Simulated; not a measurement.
# What r²SCAN and CCSD(T) cost for C4H6GeO3

C4H6GeO3 (SMILES C=CC(=O)O[C](=O)[GeH3]) has 14 atoms, and is taken here as neutral and with spin multiplicity 1. A run at the CCSD(T)/def2-SVP level (160 basis functions) finished in 60 s, on 4 threads of an Arm Neoverse V2.

Neighbour distances include: Ge–C 1.99 Å, C–O 1.19 to 1.40 Å, C–C 1.34 to 1.48 Å, Ge–H 1.53 Å. Single points, run with an electronic-structure code. Each one ran with 4 threads of an Arm Neoverse V2.
- MP2 (def2-TZVPP, 349 functions; 16 frozen orbitals): 11 s; energy −2456.62025 hartree, correlation energy −1.57096 hartree
- CCSD(T) (def2-SVP, 160 functions; 16 frozen orbitals): 60 s; energy −2455.71248 hartree, correlation energy −1.37332 hartree

No cost ratio is given, since the runs differ in settings.

Another geometry was used too. Neighbour distances include: Ge–C 1.98 Å, C–O 1.19 to 1.39 Å, C–C 1.33 to 1.48 Å, Ge–H 1.49 Å. Single point, computed with an electronic-structure code. Settings: def2-SVP (160 functions); no search from other starts. r²SCAN-D4 took 1.9 s on 4 threads of an Arm Neoverse V2. Result: energy −2457.92756 hartree.

The CCSD(T)/def2-SVP run was launched with `dft run input.yaml --threads 4 --pin off --max-ram 7830MiB --events-out events.jsonl --progress --plain --runs-dir runs`.

Each time is the wall time of a single run on a shared host, where other jobs can slow it. The program was a development build of December 2026, and later builds may differ in speed. Unless noted, its times include a search for a lower state from other starts. Results belong to these settings; their convergence is not shown here.
